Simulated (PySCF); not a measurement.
# What CAM-B3LYP and PBE0 cost for C4H8F3PSi

C4H8F3PSi (SMILES C[SiH2]P(C)C(F)=C(F)F) has 17 atoms, and is taken here as neutral and with spin multiplicity 1. An NMR calculation at the PBE0/pcSseg-1 level (207 basis functions) needed 30 s in PySCF, on 1 thread of an Intel Xeon 6975P-C (Granite Rapids). Every run below took under a minute.

Neighbour distances include: Si–P 2.28 Å, C–P 1.82 to 1.86 Å, Si–C 1.88 Å, C–F 1.31 to 1.35 Å. NMR calculations, run with PySCF 2.14.0 (with in-house routines). Settings: pcSseg-1 (207 functions); density fitting. Hardware for each run: 1 thread of an Intel Xeon 6975P-C (Granite Rapids).
- CAM-B3LYP: 55 s; mean C shielding 105.6 ppm, mean H shielding 29.67 ppm, HOMO–LUMO gap 9.11 eV
- PBE0 (continuum solvent, tetrahydrofuran): 30 s; mean C shielding 109.5 ppm, mean H shielding 29.49 ppm, HOMO–LUMO gap 6.83 eV

No ratio is drawn from the two times, since the runs differ in settings.

Each time is the wall time of a single run on a shared host, where other jobs can slow it. The results hold for the settings shown, and need not be converged.
